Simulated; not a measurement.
# Timings for C2H5BrLiSi: HF and r²SCAN

C2H5BrLiSi (SMILES [Br][Li][SiH]1CC1) has 10 atoms, and is taken here as neutral and with spin multiplicity 2. A run at the r²SCAN-D4/def2-SVP level (112 basis functions) finished in 14 s, on 2 threads of an Intel Xeon at 2.5 GHz (Skylake/Cascade Lake). Every run below took under a minute.

Neighbour distances include: Li–Br 2.27 Å, Si–C 2.04 Å, Li–Si 2.51 Å, C–C 1.43 Å. Single points, run with an electronic-structure code. Settings: unrestricted. Each run used 2 threads of an Intel Xeon at 2.5 GHz (Skylake/Cascade Lake).

| Method | Basis | Energy (hartree) | Wall time | Notes |
| --- | --- | --- | --- | --- |
| r²SCAN-D4 | def2-SVP (112 functions) | −2949.82063 | 14 s | no search from other starts |
| HF | STO-3G (47 functions) | −2915.34101 | 4.8 s |  |

No ratio is drawn from the two times, since the runs differ in settings.

The r²SCAN-D4/def2-SVP run was launched with `dft run input.yaml --threads 2 --pin off --max-ram 4350MiB --events-out events.jsonl --progress --plain --runs-dir runs`.

Each time is the wall time of a single run on a shared host, where other jobs can slow it. The times of the program are those of a development build of December 2026. Unless noted, its times include a search for a lower state from other starts. Results belong to these settings; their convergence is not shown here.
